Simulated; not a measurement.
# Timings for B8P8: PBE, PBE0 and more

B8P8 has 16 atoms, and is taken here as neutral and with spin multiplicity 3, which need not be its ground state. A run at the PBE0-D4/def2-SVP level (256 basis functions) finished in 50 s, on 4 threads of an Arm Neoverse V2. Every run below took under five minutes.

Neighbour distances: P–P 2.25 to 2.34 Å, B–P 1.82 to 2.07 Å, B–B 1.54 to 2.01 Å. Single points, computed with an electronic-structure code. Settings: def2-SVP (256 functions); unrestricted; no search from other starts. Each run used 4 threads of an Arm Neoverse V2.

| Method | Energy (hartree) | Wall time | Notes |
| --- | --- | --- | --- |
| PBE-D4 | −2927.13967 | 30 s | started from an earlier run |
| r²SCAN-D4 | −2928.30764 | 1.9 min | started from an earlier run |
| PBE0-D4 | −2927.36421 | 50 s |  |

No ratio to PBE-D4 is drawn for r²SCAN-D4 or PBE0-D4, because of different settings or a start from an earlier run.

The PBE0-D4 run was launched with `dft run in.yaml --threads 4 --pin off --events-out ev --progress --plain --max-ram 6963MiB`.

Each time is the wall time of a single run on a shared host, where other jobs can slow it. The program was a development build of December 2026, and later builds may differ in speed. The results hold for the settings shown, and need not be converged.
